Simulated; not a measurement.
# How long does HSE06 take for CaGeP2?

The system is a crystal of composition CaGeP2. A run at the HSE06 level (8 atoms, 4×4×4 k mesh) finished in 2.2 min, on one NVIDIA H100 GPU and 2 threads of an AMD EPYC 7R13 (Zen 3).

Cell: 8 atoms, space group R3m, edges of 14.741 Å, angles of 16°, 26.51 Å³ per atom. Single points with forces, stress and bands on a path, run with an electronic-structure code. Settings: no spin polarisation.

| Method | Basis | k mesh | Gap (eV) | Pressure (GPa) | Largest force (eV/Å) | Wall time | Hardware | Notes |
| --- | --- | --- | --- | --- | --- | --- | --- | --- |
| PBE | PAW, 420 eV | 8×8×8 | none | 1.1 | 0.436 | 30 s | 2 threads, AMD EPYC 7R13 (Zen 3) |  |
| r²SCAN | PAW, 500 eV | 8×8×8 | none | 0.1 | 0.176 | 47 s | 2 threads, AMD EPYC 7R13 (Zen 3) |  |
| HSE06 | PAW, 420 eV | 4×4×4 | none | −0.4 | 0.097 | 2.2 min | 1 × NVIDIA H100 + 2 threads, AMD EPYC 7R13 (Zen 3) | also fields on a grid |

No ratio to PBE is drawn for r²SCAN or HSE06, since the runs differ in hardware or settings. A busy host probably lengthened the runs of PBE and r²SCAN.

Starting cell: 8 atoms, space group R3m, edges of 14.832 Å, angles of 16°, 27.09 Å³ per atom. Relaxation of cell and atoms, computed with an electronic-structure code. Settings: plane waves to 500 eV with PAW; a 6×6×6 k mesh; no spin polarisation. r²SCAN took 2.0 min on 2 threads of an AMD EPYC 7R13 (Zen 3). Result: relaxed volume 26.51 Å³/atom, no gap.

The r²SCAN (relaxation) run was launched with `dft run input.yaml --threads 2 --pin off --max-ram 20275MiB --backend cpu --events-out ev --progress --plain --runs-dir out`.

Each time is the wall time of a single run on a shared host, where other jobs can slow it. Other jobs may have used the GPU too. The times of the program are those of a development build of December 2026. The results hold for the settings shown, and need not be converged.
